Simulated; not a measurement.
# How long does CCSD(T) take for CH4AlNSn?

CH4AlNSn has 8 atoms, and is taken here as neutral and with spin multiplicity 1. A run at the CCSD(T)/def2-TZVPP level (210 basis functions) needed 2.2 min, on 2 threads of an Arm Neoverse V1. Every run below took under five minutes.

Neighbour distances include: Sn–N 2.42 Å, Sn–C 2.67 Å, Al–C 2.02 Å, C–N 1.17 Å. Single points, computed with an electronic-structure code. Settings: core potential. Each one ran with 2 threads of an Arm Neoverse V1.

| Method | Basis | Energy (hartree) | Correlation energy (hartree) | HOMO–LUMO gap (eV) | Dipole (D) | Wall time | Notes |
| --- | --- | --- | --- | --- | --- | --- | --- |
| LDA | def2-TZVPP (210 functions) | −549.79593 | – | 3.61 | – | 1.9 s |  |
| BLYP-D4 | def2-TZVPP (210 functions) | −551.96388 | – | 3.71 | – | 3.0 s |  |
| B97M-V | def2-TZVPP (210 functions) | −551.96747 | – | 4.02 | – | 12 s |  |
| r²SCAN-D4 | def2-TZVPP (210 functions) | −552.01976 | – | 4.17 | 1.96 | 7.5 s | also forces |
| HSE06-D4 | def2-TZVPP (210 functions) | −551.78492 | – | 4.71 | – | 4.8 s |  |
| PBE0-D4 | def2-TZVPP (210 functions) | −551.79815 | – | 5.47 | – | 4.0 s |  |
| r²SCANh-D4 | def2-TZVPP (210 functions) | −551.99928 | – | 4.81 | – | 8.0 s |  |
| B2PLYP | def2-TZVPP (210 functions) | −551.62134 | – | – | – | 8.5 s | 11 frozen orbitals |
| MP2 | def2-QZVPP (386 functions) | −550.95429 | −0.98898 | – | – | 25 s | 11 frozen orbitals |
| RPA@PBE | def2-TZVPP (210 functions) | −551.07613 | −1.18123 | – | – | 7.5 s | 11 frozen orbitals |
| CCSD(T) | def2-TZVPP (210 functions) | −550.75151 | −0.79923 | – | – | 2.2 min | 11 frozen orbitals |

At the same numerical settings on the same kind of machine, B2PLYP/def2-TZVPP took about 4.6 times as long as LDA/def2-TZVPP, RPA@PBE/def2-TZVPP about 4.1 times and CCSD(T)/def2-TZVPP about 71 times. No ratio to LDA/def2-TZVPP is drawn for r²SCAN-D4/def2-TZVPP or MP2/def2-QZVPP, since the runs differ in settings.

The CCSD(T)/def2-TZVPP run was launched with `dft run in.yaml --threads 2 --pin off --events-out ev --progress --plain --max-ram 4352MiB`.

Each time is the wall time of a single run on a host shared with other jobs, which makes it rough. The times of the program are those of a development build of December 2026. Unless noted, its times include a search for a lower state from other starts. Results belong to these settings; their convergence is not shown here.
